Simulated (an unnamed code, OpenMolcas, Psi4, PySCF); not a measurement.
Si2H2OF2: results and run times by method

Si2H2OF2 (SMILES F[Si]1(F)O[SiH2]1) has 7 atoms, and is taken here as neutral and with spin multiplicity 3, which need not be its ground state. A run at the CCSD(T)/def2-SVP level (88 basis functions) finished in 1.7 min in the unnamed code, on 1 thread of an Arm Neoverse V2.

Neighbour distances: Si–Si 2.17 Å, Si–F 1.58 Å, Si–O 1.65 to 1.72 Å, Si–H 1.48 Å. Single points, computed with the unnamed code. Settings: def2-SVP (88 functions); unrestricted. Hardware for each run: 1 thread of an Arm Neoverse V2.

Method   Energy (hartree)  Correlation energy (hartree)  Wall time  Notes
PBE      −854.12546        –                             13 s
revPBE   −854.47102        –                             13 s
r²SCAN   −854.52262        –                             32 s
HF       −852.34895        –                             5.4 s
B3LYP    −854.71628        –                             17 s
HSE06    −854.14877        –                             20 s
ωB97M-V  −854.56771        –                             2.5 min
B2PLYP   −854.21771        –                             21 s       13 frozen orbitals
MP2      −853.07243        −0.72349                      5.7 s      13 frozen orbitals
RPA@PBE  −853.40778        −1.12355                      23 s       13 frozen orbitals
CCSD(T)  −853.11430        −0.76535                      1.7 min    13 frozen orbitals

No ratio to PBE is drawn for the higher levels, because of different settings or searches for a lower state. MP2 gives 95 % of the correlation energy of CCSD(T).

The geometry is the same as above. Single points, run with Psi4 1.11. Settings: def2-SVP (88 functions); unrestricted.

Method      Energy (hartree)  Correlation energy (hartree)  Dipole (D)  Hardware                                               Notes
PBE         −854.12546        –                             0.85        1 thread, Intel Xeon 6975P-C (Granite Rapids)          also forces
r²SCAN      −854.52257        –                             0.92        1 thread, Intel Xeon 6975P-C (Granite Rapids)
HF          −852.34895        –                             1.55        1 thread, Intel Xeon Platinum 8488C (Sapphire Rapids)  also forces
HSE06       −854.22773        –                             1.10        1 thread, Intel Xeon 6975P-C (Granite Rapids)
DSD-PBEP86  −853.64156        –                             –           1 thread, Intel Xeon 6975P-C (Granite Rapids)          13 frozen orbitals; density fitting for correlation
MP2         −853.07243        −0.72349                      –           1 thread, Intel Xeon Platinum 8488C (Sapphire Rapids)  13 frozen orbitals
MP3         −853.07934        −0.73040                      –           1 thread, Intel Xeon 6975P-C (Granite Rapids)          13 frozen orbitals
CCSD        −853.09722        −0.74827                      –           1 thread, Intel Xeon 6975P-C (Granite Rapids)          13 frozen orbitals

On like hardware and at like settings, HSE06 took about as long as r²SCAN. No ratio to r²SCAN is drawn for the other higher levels, since the runs differ in hardware or settings. MP2 gives 97 % of the correlation energy of CCSD.

The geometry is the same as above. Single points, run with PySCF 2.14.0. Settings: def2-SVP (88 functions); unrestricted. Each run used 1 thread of an Arm Neoverse V1.

Method  Energy (hartree)  Dipole (D)  Notes
revPBE  −854.47102        0.80
r²SCAN  −854.52262        0.92
PBE0    −854.17221        1.09
B2PLYP  −854.21771        –           13 frozen orbitals

The geometry is the same as above. Single points, computed with OpenMolcas 26.06. Settings: def2-SVP (88 functions). Hardware for each run: 1 thread of an Intel Xeon Platinum 8259CL (Cascade Lake).

Method   Energy (hartree)  Dipole (D)  Notes
PBE      −854.12546        0.85        unrestricted
r²SCAN   −854.52263        0.92        unrestricted
HF       −852.34895        1.55        unrestricted
PBE0     −854.17220        1.09        unrestricted
CCSD(T)  −853.11425        –           13 frozen orbitals; restricted open-shell

The CCSD(T) (unnamed code) run was launched with:
    dft run molecule.yaml --threads 1 --pin off --max-ram 3480MiB --events-out events.jsonl --progress --plain --runs-dir runs

Times are wall-clock times, each measured once on a shared host, where other jobs can slow it. The times of the unnamed code are those of a development build of December 2026. Unless noted, its times include a search for a lower state from other starts. Results belong to these settings; their convergence is not shown here.
